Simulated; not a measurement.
# CH4AlBSn at 3 levels of theory: results, times and hardware

CH4AlBSn has 8 atoms, and is taken here as neutral and with spin multiplicity 1. A run at the CCSD(T)/def2-SVP level (92 basis functions) finished in 35 s, on 1 thread of an AMD EPYC (Zen 3). Every run below took under a minute.

Neighbour distances include: Al–Sn 2.68 Å, B–Sn 2.32 Å, Al–C 2.05 Å, Al–B 2.31 Å. Single points, computed with an electronic-structure code. Settings: core potential. Each one ran with 1 thread of an AMD EPYC (Zen 3).
- MP2 (def2-TZVPP, 210 functions; 11 frozen orbitals): 32 s; energy −520.78619 hartree, correlation energy −0.66351 hartree
- CCSD(T) (def2-SVP, 92 functions; 11 frozen orbitals): 35 s; energy −520.40783 hartree, correlation energy −0.44513 hartree

No cost ratio is given, since the runs differ in settings.

Another geometry was used too. Neighbour distances include: Al–Sn 2.64 Å, B–Sn 2.42 Å, Al–C 2.08 Å, Al–B 2.36 Å. Single point, computed with an electronic-structure code. Settings: def2-SVP (92 functions); no search from other starts; core potential. r²SCAN-D4 took 6.9 s on 1 thread of an AMD EPYC (Zen 3). Result: energy −521.92032 hartree.

The CCSD(T)/def2-SVP run was launched with `dft run input.yaml --threads 1 --pin off --max-ram 2610MiB --events-out events.jsonl --progress --plain --runs-dir runs`.

Times are wall-clock times, each measured once on a shared host, where other jobs can slow it. The times of the program are those of a development build of December 2026. Unless noted, its times include a search for a lower state from other starts. The results hold for the settings shown, and need not be converged.
